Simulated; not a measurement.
# AlBH2S at 6 levels of theory: results, times and hardware

AlBH2S has 5 atoms, and is taken here as neutral and with spin multiplicity 1. A run at the CCSD(T)/def2-TZVPP level (143 basis functions) finished in 8.5 s, on 2 threads of an Arm Neoverse V1.

Neighbour distances: Al–S 2.01 Å, Al–B 2.12 Å, B–H 1.19 Å. Single points, computed with an electronic-structure code. Settings: def2-TZVPP (143 functions). Each one ran with 2 threads of an Arm Neoverse V1.
- PBE-D4: 2.0 s; energy −666.33024 hartree
- r²SCAN-D4: 3.1 s; energy −666.60595 hartree
- B3LYP-D4: 1.7 s; energy −666.73313 hartree
- PBE0-D4: 1.6 s; energy −666.38895 hartree, HOMO–LUMO gap 3.16 eV
- ωB97M-V: 6.0 s; energy −666.62394 hartree
- CCSD(T) (11 frozen orbitals): 8.5 s; energy −665.69694 hartree, correlation energy −0.38405 hartree

With matching settings and hardware, r²SCAN-D4 took about 1.6 times as long as PBE-D4, ωB97M-V about 3.0 times and CCSD(T) about 4.3 times.

The CCSD(T) run was launched with `dft run in.yaml --threads 2 --pin off --events-out ev --progress --plain --max-ram 4352MiB`.

Each time is the wall time of a single run on a host shared with other jobs, which makes it rough. The program was a development build of December 2026, and later builds may differ in speed. Unless noted, its times include a search for a lower state from other starts. The results hold for the settings shown, and need not be converged.
